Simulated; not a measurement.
# The cost of calculations on SiP7

The system is a crystal of composition SiP7. A run at the r²SCAN level (8 atoms, 8×8×8 k mesh) needed 35 s, on 1 thread of an Intel Xeon at 2.7 GHz. Every run below took under five minutes.

Starting cell: 8 atoms, space group Fmmm, edges of 7.912, 6.373 and 6.366 Å, angles of 76.8°, 51.6° and 51.6°, 23.83 Å³ per atom. Relaxation of cell and atoms, computed with an electronic-structure code. Settings: plane waves to 420 eV with PAW; a 4×4×4 k mesh; no spin polarisation. PBE took 2.7 min on 1 thread of an Intel Xeon at 2.7 GHz. Result: relaxed volume 14.84 Å³/atom, no gap.

Another cell: 8 atoms, space group Fmmm, edges of 7.731, 7.334 and 4.263 Å, angles of 78.8°, 68.5° and 32.7°, 14.81 Å³ per atom. Single point with forces and stress, run with an electronic-structure code. Settings: plane waves to 500 eV with PAW; an 8×8×8 k mesh; no spin polarisation. r²SCAN took 35 s on 1 thread of an Intel Xeon at 2.7 GHz. Result: no gap, pressure −1.2 GPa, largest force 0.042 eV/Å.

The r²SCAN run was launched with `dft run input.yaml --threads 1 --pin off --max-ram 2560MiB --backend cpu --events-out ev --progress --plain --runs-dir out`.

Times are wall-clock times, each measured once on a host shared with other jobs, which makes it rough. The program was a development build of December 2026, and later builds may differ in speed. Results belong to these settings; their convergence is not shown here.
